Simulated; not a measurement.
# What PBE and PBE0 cost for Ag4H4

Ag4H4 has 8 atoms, and is taken here as neutral and with spin multiplicity 3, which need not be its ground state. A run at the PBE0-D4/def2-TZVP level (184 basis functions) needed 18 s, on 4 threads of an Intel Xeon Platinum 8375C (Ice Lake). Every run below took under a minute.

Neighbour distances: Ag–Ag 2.74 Å, Ag–H 1.79 Å. Single points, run with an electronic-structure code. Settings: def2-TZVP (184 functions); unrestricted; no search from other starts; core potential. Each one ran with 4 threads of an Intel Xeon Platinum 8375C (Ice Lake).

| Method | Energy (hartree) | Wall time | Notes |
| --- | --- | --- | --- |
| PBE-D4 | −590.37932 | 10 s | started from an earlier run |
| r²SCAN-D4 | −590.52533 | 25 s | started from an earlier run |
| PBE0-D4 | −590.27290 | 18 s |  |

No ratio to PBE-D4 is drawn for r²SCAN-D4 or PBE0-D4, because of different settings or a start from an earlier run.

The PBE0-D4 run was launched with `dft run in.yaml --threads 4 --pin off --events-out ev --progress --plain --max-ram 3916MiB`.

Each time is the wall time of a single run on a shared host, where other jobs can slow it. The times of the program are those of a development build of December 2026. Results belong to these settings; their convergence is not shown here.
